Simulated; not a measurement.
# Timings for CH6BLiOSi: r²SCAN, CCSD(T) and more

CH6BLiOSi (SMILES [Li][O]BC[SiH3]) has 11 atoms, and is taken here as neutral and with spin multiplicity 1. A run at the CCSD(T)/def2-SVP level (99 basis functions) finished in 9.0 s, on 2 threads of an Intel Xeon at 2.7 GHz. Every run below took under ten seconds.

Neighbour distances include: Si–C 1.89 Å, B–O 1.33 Å, B–C 1.60 Å, Li–O 1.63 Å. Single points, run with an electronic-structure code. Hardware for each run: 2 threads of an Intel Xeon at 2.7 GHz.

| Method | Basis | Energy (hartree) | Correlation energy (hartree) | HOMO–LUMO gap (eV) | Dipole (D) | Wall time | Notes |
| --- | --- | --- | --- | --- | --- | --- | --- |
| PBE0 | def2-TZVPD (228 functions) | −438.64830 | – | 4.77 | 7.24 | 8.4 s | also forces |
| MP2 | def2-TZVPP (238 functions) | −438.14060 | −0.68721 | – | – | 7.2 s | 8 frozen orbitals |
| CCSD(T) | def2-SVP (99 functions) | −437.77734 | −0.59109 | – | – | 9.0 s | 8 frozen orbitals |

No ratio to PBE0/def2-TZVPD is drawn for MP2/def2-TZVPP or CCSD(T)/def2-SVP, since the runs differ in settings.

Another geometry was used too. Neighbour distances include: Si–C 1.88 Å, B–O 1.31 Å, B–C 1.60 Å, Li–O 1.57 Å. Single point, run with an electronic-structure code. Settings: def2-SVP (99 functions); no search from other starts. r²SCAN-D4 took 2.3 s on 2 threads of an Intel Xeon at 2.7 GHz. Result: energy −438.57928 hartree.

The CCSD(T)/def2-SVP run was launched with `dft run input.yaml --threads 2 --pin off --max-ram 4350MiB --events-out events.jsonl --progress --plain --runs-dir runs`.

Each time is the wall time of a single run on a shared host, where other jobs can slow it. The times of the program are those of a development build of December 2026. Unless noted, its times include a search for a lower state from other starts. The results hold for the settings shown, and need not be converged.
